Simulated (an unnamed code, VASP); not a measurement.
How long does B3LYP take for CrN?

The system is a crystal of composition CrN. A relaxation of cell and atoms at the B3LYP level (2 atoms, 5×5×5 k mesh) needed 50 min in VASP, with 1 MPI rank on an AMD EPYC (Zen 5).

Cell: 2 atoms, space group F-43m, edges of 3.111 Å, angles of 60°, 10.65 Å³ per atom. Single points with forces and stress, run with the unnamed code. Settings: spin-polarised.

Method   Basis        k mesh    Gap (eV)  Pressure (GPa)  Net moment (μB)  Hardware                                                 Notes
PBE      PAW, 420 eV  10×10×10  none      −1.6            1.89             2 threads, Intel Xeon at 2.5 GHz (Skylake/Cascade Lake)  also bands on a path
revPBE   PAW, 420 eV  10×10×10  none      2.3             1.92             2 threads, Intel Xeon at 2.5 GHz (Skylake/Cascade Lake)  also bands on a path
r²SCAN   PAW, 500 eV  10×10×10  none      −1.3            2.14             2 threads, Intel Xeon at 2.5 GHz (Skylake/Cascade Lake)  also bands on a path
PBEsol0  PAW, 420 eV  5×5×5     none      −12.4           1.96             1 × NVIDIA H100 + 2 threads, AMD EPYC 7R13 (Zen 3)

No ratio to PBE is drawn for r²SCAN or PBEsol0, since the runs differ in hardware or settings.

The starting cell is the same as above. Relaxations of cell and atoms, run with VASP 6.6.1. Further output: populations. Settings: plane waves to 600 eV with PAW (Cr_pv, N); spin-polarised.

Method  k mesh    Relaxed volume (Å³/atom)  Gap (eV)  Net moment (μB)  Wall time  Hardware
PBE-D4  10×10×10  10.24                     none      1.81             2.7 min    1 MPI rank, Intel Xeon Platinum 8375C (Ice Lake)
B3LYP   5×5×5     10.71                     none      1.96             50 min     1 MPI rank, AMD EPYC (Zen 5)

No ratio is drawn from the two times, since the runs differ in hardware and settings. The time of B3LYP includes a first relaxation with PBE, which took 38 s.

Each step of the B3LYP run was launched with:
    mpirun -np 1 vasp_std > vasp.out

Each time is the wall time of a single run on a shared host, where other jobs can slow it. The 5×5×5 mesh is coarse, and a denser one would cost more. Some runs may not have reached the lowest state. The results hold for the settings shown, and need not be converged.
